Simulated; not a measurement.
# How long does r²SCAN take for CH3BMgSi?

CH3BMgSi has 7 atoms, and is taken here as neutral and with spin multiplicity 1. A run at the r²SCAN-D4/def2-SVP level (79 basis functions) took 5.4 s, on 1 thread of an Intel Xeon at 2.5 GHz (Skylake/Cascade Lake). Every run below took under ten seconds.

Neighbour distances include: Mg–Si 2.48 Å, B–Si 1.97 Å, B–C 1.45 Å, C–H 1.09 to 1.11 Å. Single points, run with an electronic-structure code. Hardware for each run: 1 thread of an Intel Xeon at 2.5 GHz (Skylake/Cascade Lake).
- r²SCAN-D4 (def2-SVP, 79 functions; no search from other starts): 5.4 s; energy −553.89379 hartree
- HF (STO-3G, 31 functions): 0.91 s; energy −546.03512 hartree

No ratio is drawn from the two times, since the runs differ in settings.

The r²SCAN-D4/def2-SVP run was launched with `dft run input.yaml --threads 1 --pin off --max-ram 2610MiB --events-out events.jsonl --progress --plain --runs-dir runs`.

Times are wall-clock times, each measured once on a shared host, where other jobs can slow it. The times of the program are those of a development build of December 2026. Unless noted, its times include a search for a lower state from other starts. Results belong to these settings; their convergence is not shown here.
